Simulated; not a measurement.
# The cost of calculations on CBrCl3

CBrCl3 (SMILES ClCl.Cl[C]Br) has 5 atoms, and is taken here as neutral and with spin multiplicity 1. A run at the r²SCAN-D4/def2-SVP level (100 basis functions) needed 2.8 s, on 1 thread of an Arm Neoverse V2. Every run below took under ten seconds.

Neighbour distances: C–Br 1.86 Å, Cl–Cl 2.02 Å, C–Cl 1.65 Å. No bond of normal length joins CBrCl and Cl2, which come within 3.37 Å. Single points, run with an electronic-structure code. Each one ran with 1 thread of an Arm Neoverse V2.
- r²SCAN-D4 (def2-SVP, 100 functions; no search from other starts): 2.8 s; energy −3991.80372 hartree
- HF (STO-3G, 50 functions): 0.36 s; energy −3945.61778 hartree

No cost ratio is given, since the runs differ in settings.

The r²SCAN-D4/def2-SVP run was launched with `dft run input.yaml --threads 1 --pin off --max-ram 2610MiB --events-out events.jsonl --progress --plain --runs-dir runs`.

Each time is the wall time of a single run on a host shared with other jobs, which makes it rough. The program was a development build of December 2026, and later builds may differ in speed. Unless noted, its times include a search for a lower state from other starts. Results belong to these settings; their convergence is not shown here.
